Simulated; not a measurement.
# Au4Se2: results and run times by method

Au4Se2 has 6 atoms, and is taken here with a charge of −1 and with spin multiplicity 2. A run at the RPA@PBE/def2-TZVPD level (286 basis functions) took 30 s, on 4 threads of an Intel Xeon Platinum 8488C (Sapphire Rapids), building on an earlier run. Every run below took under a minute.

Neighbour distances: Au–Au 2.64 to 2.91 Å, Au–Se 2.41 to 2.46 Å. Single points, computed with an electronic-structure code. Settings: def2-TZVPD (286 functions); unrestricted; no search from other starts; core potential; started from an earlier run. Each one ran with 4 threads of an Intel Xeon Platinum 8488C (Sapphire Rapids).

| Method | Energy (hartree) | Correlation energy (hartree) | Wall time | Notes |
| --- | --- | --- | --- | --- |
| PBE-D4 | −5345.82016 | – | 12 s | also forces |
| r²SCAN-D4 | −5346.56979 | – | 23 s |  |
| HF | −5339.04837 | – | 23 s |  |
| PBE0-D4 | −5345.75989 | – | 22 s |  |
| PBE-QIDH | −5344.36911 | – | 39 s | 18 frozen orbitals |
| MP2 | −5341.42447 | −2.37610 | 31 s | 18 frozen orbitals |
| RPA@PBE | −5341.98377 | −3.09655 | 30 s | 18 frozen orbitals |

No ratio to PBE-D4 is drawn for the higher levels, since the runs differ in settings.

The RPA@PBE run was launched with `dft run in.yaml --threads 4 --pin off --events-out ev --progress --plain --max-ram 4787MiB`.

Each time is the wall time of a single run on a host shared with other jobs, which makes it rough. The program was a development build of December 2026, and later builds may differ in speed. Results belong to these settings; their convergence is not shown here.
